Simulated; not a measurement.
# InSiNHCl at 2 levels of theory: results, times and hardware

InSiNHCl (SMILES Cl[Si-]1[NH][In+]1) has 5 atoms, and is taken here as neutral and with spin multiplicity 1. A run at the r²SCAN-D4/def2-SVP level (81 basis functions) took 2.0 s, on 2 threads of an Arm Neoverse V2.

Neighbour distances include: In–Si 2.92 Å, In–N 2.19 Å, Si–Cl 2.12 Å, Si–N 1.68 Å. Single points, run with an electronic-structure code. Each one ran with 2 threads of an Arm Neoverse V2.

| Method | Basis | Energy (hartree) | HOMO–LUMO gap (eV) | Wall time | Notes |
| --- | --- | --- | --- | --- | --- |
| r²SCAN-D4 | def2-SVP (81 functions) | −994.95975 | 3.30 | 2.0 s | no search from other starts; core potential |
| HF | STO-3G (51 functions) | −6477.41743 | – | 0.44 s |  |

No cost ratio is given, since the runs differ in settings.

The r²SCAN-D4/def2-SVP run was launched with `dft run input.yaml --threads 2 --pin off --max-ram 4350MiB --events-out events.jsonl --progress --plain --runs-dir runs`.

Times are wall-clock times, each measured once on a shared host, where other jobs can slow it. The times of the program are those of a development build of December 2026. Unless noted, its times include a search for a lower state from other starts. Results belong to these settings; their convergence is not shown here.
